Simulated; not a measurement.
CuNH4S: results and run times by method

CuNH4S has 7 atoms, and is taken here as neutral and with spin multiplicity 3, which need not be its ground state. A run at the PBE0-D4/def2-TZVP level (137 basis functions) finished in 11 s, on 4 threads of an Arm Neoverse N1. Every run below took under a minute.

Neighbour distances: Cu–S 2.10 Å, Cu–N 1.94 Å, S–H 1.35 Å, N–H 1.02 Å. Single points, run with an electronic-structure code. Settings: def2-TZVP (137 functions); unrestricted; no search from other starts. Hardware for each run: 4 threads of an Arm Neoverse N1.

Method     Energy (hartree)  Wall time  Notes
PBE-D4     −2095.37310       3.3 s      started from an earlier run
r²SCAN-D4  −2095.77696       8.0 s      started from an earlier run
PBE0-D4    −2095.39236       11 s

No ratio to PBE-D4 is drawn for r²SCAN-D4 or PBE0-D4, because of different settings or a start from an earlier run.

The PBE0-D4 run was launched with:
    dft run in.yaml --threads 4 --pin off --events-out ev --progress --plain --max-ram 3916MiB

Each time is the wall time of a single run on a shared host, where other jobs can slow it. The program was a development build of December 2026, and later builds may differ in speed. The results hold for the settings shown, and need not be converged.
